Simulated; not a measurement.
# Al16N17: results and run times by method

The system is a supercell of composition Al16N17 with a charge of −2 per cell. A run at the HSE06 level (33 atoms, 1×1×1 shifted k mesh) needed 19 s, on one NVIDIA H100 GPU and 4 threads of an AMD EPYC 7R13 (Zen 3). Every run below took under a minute.

Cell: 33 atoms, edges of 6.228, 6.228 and 9.967 Å, angles of 90°, 90° and 120°, 10.14 Å³ per atom. Single points with forces, populations and analysis of states, computed with an electronic-structure code. Settings: a 1×1×1 shifted k mesh; spin-polarised; symmetry off.
- r²SCAN (plane waves to 500 eV with PAW): 22 s on 4 threads of an AMD EPYC 7R13 (Zen 3); gap 1.97 eV, largest force 0.234 eV/Å, net moment 1.00 μB
- HSE06 (plane waves to 420 eV with PAW): 19 s on one NVIDIA H100 GPU and 4 threads of an AMD EPYC 7R13 (Zen 3); gap 3.01 eV, largest force 0.189 eV/Å, net moment 1.00 μB

No cost ratio is given, since the runs differ in hardware and settings.

The HSE06 run was launched with `dft run in.yaml --threads 4 --pin off --max-ram 61750MiB --runs-dir r --events-out ev --progress --plain --backend cuda --devices 0, --max-vram 37GiB`.

Times are wall-clock times, each measured once on a shared host, where other jobs can slow it. Other jobs may have used the GPU too. The times of the program are those of a development build of December 2026. With spin, its times can include a search for a lower state. Gaps lie between the cell's highest filled and lowest empty level on the k mesh. The 1×1×1 mesh is coarse, and a denser one would cost more. The results hold for the settings shown, and need not be converged.
